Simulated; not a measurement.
# Y2Au2In at 2 levels of theory: results, times and hardware

The system is a crystal of composition Y2Au2In. A relaxation of cell and atoms at the r²SCAN level (10 atoms, 6×6×10 k mesh) finished in 17 min, on 1 thread of an Arm Neoverse V1.

Starting cell: 10 atoms, space group P4/mbm, edges of 7.822, 7.822 and 3.827 Å, angles of 90°, 23.41 Å³ per atom. Relaxations of cell and atoms, run with an electronic-structure code. Settings: a 6×6×10 k mesh; no spin polarisation.
- PBE (plane waves to 420 eV with PAW): 6.2 min on 1 thread of an Arm Neoverse V2; relaxed volume 23.81 Å³/atom, no gap
- r²SCAN (plane waves to 500 eV with PAW): 17 min on 1 thread of an Arm Neoverse V1; relaxed volume 23.39 Å³/atom, no gap

No cost ratio is given, since the runs differ in hardware and settings.

The r²SCAN run was launched with `dft run input.yaml --threads 1 --pin off --max-ram 2560MiB --backend cpu --events-out ev --progress --plain --runs-dir out`.

Times are wall-clock times, each measured once on a shared host, where other jobs can slow it. The program was a development build of December 2026, and later builds may differ in speed. The results hold for the settings shown, and need not be converged.
